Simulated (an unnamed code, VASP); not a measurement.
# What HSE06 cost for W24Se48F

The system is a supercell of composition W24Se48F. A run at the HSE06 level (73 atoms, 1×1×1 shifted k mesh) needed 75 s in the unnamed code, on one NVIDIA H100 GPU and 4 threads of an AMD EPYC 7R13 (Zen 3).

Cell: 73 atoms, edges of 11.258, 11.258 and 12.826 Å, angles of 90°, 90° and 120°, 19.29 Å³ per atom. Single points with forces, run with the unnamed code. Settings: a 1×1×1 shifted k mesh; spin-polarised; total moment held. Hardware for each run: one NVIDIA H100 GPU and 4 threads of an AMD EPYC 7R13 (Zen 3).
- r²SCAN (plane waves to 500 eV with PAW (an earlier set)): 17 s; gap 0.07 eV, largest force 0.383 eV/Å, net moment 1.00 μB
- HSE06 (plane waves to 420 eV with PAW (an earlier set)): 75 s; gap 0.25 eV, largest force 0.559 eV/Å, net moment 1.00 μB

No ratio is drawn from the two times, since the runs differ in settings. At one k point in this cell, the results of HSE06 may be off.

The cell is the same as above. Single point with forces, stress and populations, run with VASP 6.6.1. Settings: plane waves to 520 eV with PAW (F, Se, W_sv); a 1×1×1 shifted k mesh; spin-polarised; total moment held. PBE result: pressure 6.3 GPa, largest force 0.074 eV/Å, net moment 1.00 μB.

Each time is the wall time of a single run on a host shared with other jobs, which makes it rough. Other jobs may have used the GPU too. The unnamed code was a development build of December 2026, and later builds may differ in speed. With spin, its times can include a search for a lower state. Gaps lie between the cell's highest filled and lowest empty level on the k mesh. The results hold for the settings shown, and need not be converged.
